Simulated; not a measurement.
# What r²SCAN and HSE06 cost for Cd36S36F

The system is a supercell of composition Cd36S36F with a charge of −1 per cell. A run at the HSE06 level (73 atoms, 1×1×1 shifted k mesh) finished in 33 s, on one NVIDIA H100 GPU and 4 threads of an AMD EPYC 7R13 (Zen 3).

Cell: 73 atoms, edges of 12.492, 12.492 and 13.535 Å, angles of 90°, 90° and 120°, 25.06 Å³ per atom. Single points with forces, computed with an electronic-structure code. Settings: a 1×1×1 shifted k mesh; no spin polarisation. Each one ran with one NVIDIA H100 GPU and 4 threads of an AMD EPYC 7R13 (Zen 3).

| Method | Basis | Gap (eV) | Largest force (eV/Å) | Wall time |
| --- | --- | --- | --- | --- |
| r²SCAN | PAW (an earlier set), 500 eV | 2.51 | 0.163 | 4.1 s |
| HSE06 | PAW (an earlier set), 420 eV | 3.17 | 0.124 | 33 s |

No cost ratio is given, since the runs differ in settings.

Each time is the wall time of a single run on a shared host, where other jobs can slow it. Other jobs may have used the GPU too. The program was a development build of December 2026, and later builds may differ in speed. Gaps lie between the cell's highest filled and lowest empty level on the k mesh. The results hold for the settings shown, and need not be converged.
